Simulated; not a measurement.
# C2H3AlBNa at 3 levels of theory: results, times and hardware

C2H3AlBNa has 8 atoms, and is taken here as neutral and with spin multiplicity 1. A run at the CCSD(T)/def2-SVP level (90 basis functions) needed 8.7 s, on 1 thread of an Arm Neoverse V1. Every run below took under ten seconds.

Neighbour distances include: Na–Al 2.85 Å, Al–C 1.95 to 2.16 Å, Al–B 2.08 Å, B–C 1.40 to 1.49 Å. Single points, run with an electronic-structure code. Each one ran with 1 thread of an Arm Neoverse V1.
- MP2 (def2-TZVPP, 209 functions; 9 frozen orbitals): 8.7 s; energy −506.60069 hartree, correlation energy −0.67148 hartree
- CCSD(T) (def2-SVP, 90 functions; 9 frozen orbitals): 8.7 s; energy −506.14631 hartree, correlation energy −0.47269 hartree

No cost ratio is given, since the runs differ in settings.

Another geometry was used too. Neighbour distances include: Na–Al 2.71 Å, Al–C 1.98 to 2.07 Å, Al–B 2.15 Å, B–C 1.41 to 1.53 Å. Single point, computed with an electronic-structure code. Settings: def2-SVP (90 functions); no search from other starts. r²SCAN-D4 took 3.9 s on 1 thread of an Arm Neoverse V1. Result: energy −507.21419 hartree.

The CCSD(T)/def2-SVP run was launched with `dft run input.yaml --threads 1 --pin off --max-ram 2610MiB --events-out events.jsonl --progress --plain --runs-dir runs`.

Times are wall-clock times, each measured once on a host shared with other jobs, which makes it rough. The program was a development build of December 2026, and later builds may differ in speed. Unless noted, its times include a search for a lower state from other starts. Results belong to these settings; their convergence is not shown here.
